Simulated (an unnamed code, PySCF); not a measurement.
# C2H6BBrS at 14 levels of theory: results, times and hardware

C2H6BBrS (SMILES CCB(S)Br) has 11 atoms, and is taken here as neutral and with spin multiplicity 1. A run at the CCSD(T)/def2-TZVPP level (267 basis functions) took 5.6 min in the unnamed code, on 4 threads of an Arm Neoverse V1.

Neighbour distances include: B–Br 1.93 Å, B–S 1.79 Å, C–C 1.53 Å, B–C 1.56 Å. Single points, run with the unnamed code. Each one ran with 4 threads of an Arm Neoverse V1.

| Method | Basis | Energy (hartree) | Correlation energy (hartree) | HOMO–LUMO gap (eV) | Dipole (D) | Wall time | Notes |
| --- | --- | --- | --- | --- | --- | --- | --- |
| BLYP-D4 | def2-TZVPP (267 functions) | −3077.12563 | – | 4.84 | – | 3.1 s |  |
| revPBE-D4 | def2-TZVPP (267 functions) | −3076.85037 | – | 4.88 | – | 2.8 s |  |
| B97M-V | def2-TZVPP (267 functions) | −3076.60285 | – | 5.57 | – | 14 s |  |
| r²SCAN-D4 | def2-TZVPP (267 functions) | −3077.04292 | – | 5.40 | 2.23 | 7.0 s | also forces |
| BHLYP-D4 | def2-TZVPP (267 functions) | −3077.08596 | – | 9.02 | – | 4.9 s |  |
| HSE06-D4 | def2-TZVPP (267 functions) | −3076.57680 | – | 6.14 | – | 4.8 s |  |
| PBE0-D4 | def2-TZVPP (267 functions) | −3076.58725 | – | 6.92 | – | 4.5 s |  |
| PBE-QIDH | def2-TZVPP (267 functions) | −3076.17158 | – | – | – | 8.0 s | 17 frozen orbitals |
| MP2 | def2-QZVPP (510 functions) | −3075.32054 | −1.26799 | – | – | 35 s | 17 frozen orbitals |
| RPA@PBE | def2-TZVPP (267 functions) | −3075.41032 | −1.48020 | – | – | 7.5 s | 17 frozen orbitals |
| CCSD(T) | def2-TZVPP (267 functions) | −3074.98154 | −0.99392 | – | – | 5.6 min | 17 frozen orbitals |

At the same numerical settings on the same kind of machine, PBE-QIDH/def2-TZVPP took about 2.6 times as long as BLYP-D4/def2-TZVPP, RPA@PBE/def2-TZVPP about 2.5 times and CCSD(T)/def2-TZVPP about 110 times. No ratio to BLYP-D4/def2-TZVPP is drawn for r²SCAN-D4/def2-TZVPP or MP2/def2-QZVPP, since the runs differ in settings.

Neighbour distances include: B–Br 1.93 Å, B–S 1.79 Å, C–C 1.53 Å, B–C 1.56 Å. Single points with forces, computed with PySCF 2.14.0. Settings: def2-SVP (122 functions). Each one ran with 1 thread of an Intel Xeon at 2.5 GHz (Skylake/Cascade Lake).

| Method | Energy (hartree) | HOMO–LUMO gap (eV) | Dipole (D) |
| --- | --- | --- | --- |
| PBE | −3075.86914 | 4.91 | 2.11 |
| HF | −3073.42515 | 13.43 | 2.53 |
| PBE0 | −3076.01964 | 7.01 | 2.30 |

On like hardware and at like settings, PBE0 took about as long as PBE.

The CCSD(T)/def2-TZVPP run was launched with `dft run in.yaml --threads 4 --pin off --events-out ev --progress --plain --max-ram 10444MiB`.

Times are wall-clock times, each measured once on a host shared with other jobs, which makes it rough. The times of the unnamed code are those of a development build of December 2026. Unless noted, its times include a search for a lower state from other starts. Results belong to these settings; their convergence is not shown here.
